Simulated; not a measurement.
Timings for CH8B2N2: LDA, CCSD(T) and more

CH8B2N2 (SMILES BNB(C)N) has 13 atoms, and is taken here as neutral and with spin multiplicity 1. A run at the CCSD(T)/def2-TZVPP level (267 basis functions) took 3.4 min, on 4 threads of an Arm Neoverse V1. Every run below took under five minutes.

Neighbour distances include: B–N 1.40 to 1.46 Å, B–C 1.58 Å, N–H 1.00 to 1.01 Å, C–H 1.09 to 1.10 Å. Single points, run with an electronic-structure code. Each run used 4 threads of an Arm Neoverse V1.

Method      Basis                       Energy (hartree)  Correlation energy (hartree)  HOMO–LUMO gap (eV)  Dipole (D)  Wall time  Notes
LDA         def2-TZVPP (267 functions)  −200.45228        –                             4.98                –           2.3 s
BLYP-D4     def2-TZVPP (267 functions)  −202.25334        –                             5.06                –           3.5 s
B97M-V      def2-TZVPP (267 functions)  −202.33412        –                             5.67                –           11 s
r²SCAN-D4   def2-TZVPP (267 functions)  −202.20603        –                             5.67                1.41        6.5 s      also forces
HSE06-D4    def2-TZVPP (267 functions)  −202.06907        –                             6.56                –           4.7 s
PBE0-D4     def2-TZVPP (267 functions)  −202.08193        –                             7.34                –           4.5 s
r²SCANh-D4  def2-TZVPP (267 functions)  −202.19912        –                             6.51                –           7.0 s
PBE-QIDH    def2-TZVPP (267 functions)  −202.04847        –                             –                   –           7.5 s      5 frozen orbitals
MP2         def2-QZVPP (525 functions)  −201.87282        −0.85760                      –                   –           32 s       5 frozen orbitals
RPA@PBE     def2-TZVPP (267 functions)  −202.30442        −1.34631                      –                   –           7.0 s      5 frozen orbitals
CCSD(T)     def2-TZVPP (267 functions)  −201.88686        −0.88167                      –                   –           3.4 min    5 frozen orbitals

On like hardware and at like settings, PBE-QIDH/def2-TZVPP took about 3.3 times as long as LDA/def2-TZVPP, RPA@PBE/def2-TZVPP about 3.1 times and CCSD(T)/def2-TZVPP about 91 times. No ratio to LDA/def2-TZVPP is drawn for r²SCAN-D4/def2-TZVPP or MP2/def2-QZVPP, since the runs differ in settings.

Times are wall-clock times, each measured once on a host shared with other jobs, which makes it rough. The program was a development build of December 2026, and later builds may differ in speed. Unless noted, its times include a search for a lower state from other starts. Results belong to these settings; their convergence is not shown here.
